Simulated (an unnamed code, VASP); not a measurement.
# Timings for Zn2Si6S2: PBE and r²SCAN

The system is an interface cell of composition Zn2Si6S2. A relaxation of the atoms and part of the cell at the r²SCAN level (10 atoms, 9×9×2 k mesh) finished in 70 s in the unnamed code, on 8 threads of an Intel Xeon at 2.7 GHz.

Cell: 10 atoms, edges of 3.868, 3.868 and 15.917 Å, angles of 90°, 90° and 120°. Single point with forces and stress, run with VASP 6.6.1. Settings: plane waves to 400 eV with PAW (S, Si, Zn); a 9×9×2 k mesh; no spin polarisation; PBE. Result: no gap, largest force 0.019 eV/Å.

Another structure of this composition, at the start: 10 atoms, edges of 3.849, 3.849 and 14.759 Å, angles of 90°, 90° and 120°. Relaxation of the atoms and part of the cell, run with the unnamed code. Further output: populations and fields on a grid. Settings: plane waves to 500 eV with PAW; a 9×9×2 k mesh; no spin polarisation. r²SCAN took 70 s on 8 threads of an Intel Xeon at 2.7 GHz. Result: gap 0.47 eV.

The r²SCAN run was launched with `dft run input.yaml --threads 8 --pin off --max-ram 20480MiB --backend cpu --events-out ev --progress --plain --runs-dir out`.

Times are wall-clock times, each measured once on a shared host, where other jobs can slow it. The times of the unnamed code are those of a development build of December 2026. Gaps lie between the cell's highest filled and lowest empty level on the k mesh. Results belong to these settings; their convergence is not shown here.
